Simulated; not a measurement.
# What PBE and r²SCAN cost for Ti3Sn

The system is a crystal of composition Ti3Sn. A relaxation of cell and atoms at the r²SCAN level (8 atoms, 6×6×8 k mesh) finished in 87 s, on 2 threads of an Arm Neoverse V2.

Starting cell: 8 atoms, space group P6_3/mmc, edges of 5.912, 5.912 and 4.756 Å, angles of 90°, 90° and 120°, 18.00 Å³ per atom. Relaxations of cell and atoms, computed with an electronic-structure code. Further output: fields on a grid. Settings: no spin polarisation.

| Method | Basis | k mesh | Relaxed volume (Å³/atom) | Gap (eV) | Wall time | Hardware |
| --- | --- | --- | --- | --- | --- | --- |
| PBE | PAW, 420 eV | 9×9×8 | 18.04 | none | 2.5 min | 2 threads, AMD EPYC (Zen 3) |
| PBEsol | PAW, 420 eV | 9×9×8 | 17.39 | none | 2.9 min | 1 thread, Intel Xeon Platinum 8375C (Ice Lake) |
| r²SCAN | PAW, 500 eV | 6×6×8 | 17.83 | none | 87 s | 2 threads, Arm Neoverse V2 |

No ratio to PBE is drawn for r²SCAN, since the runs differ in hardware and settings.

The r²SCAN run was launched with `dft run input.yaml --threads 2 --pin off --max-ram 5120MiB --backend cpu --events-out ev --progress --plain --runs-dir out`.

Each time is the wall time of a single run on a shared host, where other jobs can slow it. The times of the program are those of a development build of December 2026. Results belong to these settings; their convergence is not shown here.
